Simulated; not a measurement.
# How long does r²SCAN take for YNiS3?

The system is a crystal of composition YNiS3. A run at the r²SCAN level (5 atoms, 8×8×6 k mesh) finished in 21 s, on 1 thread of an Intel Xeon Platinum 8488C (Sapphire Rapids).

Starting cell: 5 atoms, space group P4mm, edges of 4.407, 4.407 and 4.691 Å, angles of 90°, 18.22 Å³ per atom. Relaxation of cell and atoms, computed with an electronic-structure code. Further output: populations. Settings: plane waves to 420 eV with PAW; a 3×3×3 k mesh; spin-polarised. PBE took 86 s on 1 thread of an Intel Xeon Platinum 8488C (Sapphire Rapids). Result: relaxed volume 26.25 Å³/atom, no gap, net moment 2.09 μB.

Another cell: 5 atoms, space group P4mm, edges of 3.951, 3.951 and 6.226 Å, angles of 90°, 19.44 Å³ per atom. Single point with forces and stress, run with an electronic-structure code. Settings: plane waves to 500 eV with PAW; an 8×8×6 k mesh; no spin polarisation. r²SCAN took 21 s on 1 thread of an Intel Xeon Platinum 8488C (Sapphire Rapids). Result: no gap, pressure −1.0 GPa, largest force 0.356 eV/Å.

The r²SCAN run was launched with `dft run input.yaml --threads 1 --pin off --max-ram 2560MiB --backend cpu --events-out ev --progress --plain --runs-dir out`.

Each time is the wall time of a single run on a shared host, where other jobs can slow it. The times of the program are those of a development build of December 2026. The 3×3×3 mesh is coarse, and a denser one would cost more. The results hold for the settings shown, and need not be converged.
